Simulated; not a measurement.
Si9C9: results and run times by method

The system is a supercell of composition Si9C9. A run at the HSE06 level (18 atoms, 9×9×1 k mesh) needed 42 s, on one NVIDIA H100 GPU and 2 threads of an AMD EPYC 7R13 (Zen 3). Every run below took under a minute.

Cell: 18 atoms, edges of 3.097, 3.097 and 22.758 Å, angles of 90°, 90° and 120°, 10.50 Å³ per atom. Single points, run with an electronic-structure code. Settings: plane waves to 420 eV with PAW (an earlier set); no spin polarisation. Hardware for each run: one NVIDIA H100 GPU and 2 threads of an AMD EPYC 7R13 (Zen 3).

Method  k mesh   Gap (eV)  Wall time  Notes
PBE     12×12×2  1.37      13 s       also forces
HSE06   9×9×1    2.40      42 s

No ratio is drawn from the two times, since the runs differ in settings.

Each time is the wall time of a single run on a host shared with other jobs, which makes it rough. Other jobs may have used the GPU too. The program was a development build of December 2026, and later builds may differ in speed. Gaps lie between the cell's highest filled and lowest empty level on the k mesh. The results hold for the settings shown, and need not be converged.
